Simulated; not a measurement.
# What PBE and MP2 cost for Mg8O8

Mg8O8 has 16 atoms, and is taken here as neutral and with spin multiplicity 1. A run at the MP2/def2-SVP level (256 basis functions) took 9.0 s, on 4 threads of an Intel Xeon Platinum 8488C (Sapphire Rapids), building on an earlier run.

Neighbour distances: Mg–Mg 2.66 to 3.36 Å, Mg–O 1.91 to 2.01 Å. Single points, computed with an electronic-structure code. Settings: no search from other starts. Each one ran with 4 threads of an Intel Xeon Platinum 8488C (Sapphire Rapids).
- PBE-D4 (def2-SVP, 256 functions; started from an earlier run; also forces): 7.0 s; energy −2200.74538 hartree, HOMO–LUMO gap 2.64 eV
- r²SCAN-D4 (def2-SVP, 256 functions; started from an earlier run): 13 s; energy −2201.87839 hartree, HOMO–LUMO gap 3.32 eV
- HF (6-31G, 176 functions): 2.7 s; energy −2196.43216 hartree, HOMO–LUMO gap 10.72 eV
- B3LYP-D4 (6-31G, 176 functions): 6.0 s; energy −2203.29518 hartree, HOMO–LUMO gap 4.12 eV
- PBE0-D4 (def2-SVP, 256 functions; started from an earlier run): 12 s; energy −2200.86046 hartree, HOMO–LUMO gap 4.81 eV
- MP2 (def2-SVP, 256 functions; 16 frozen orbitals; started from an earlier run): 9.0 s; energy −2197.44935 hartree, correlation energy −1.83322 hartree

On like hardware and at like settings, B3LYP-D4/6-31G took about 2.2 times as long as HF/6-31G. No ratio to HF/6-31G is drawn for PBE0-D4/def2-SVP or MP2/def2-SVP, since the runs differ in settings.

The MP2/def2-SVP run was launched with `dft run in.yaml --threads 4 --pin off --events-out ev --progress --plain --max-ram 6963MiB`.

Each time is the wall time of a single run on a shared host, where other jobs can slow it. The program was a development build of December 2026, and later builds may differ in speed. The results hold for the settings shown, and need not be converged.
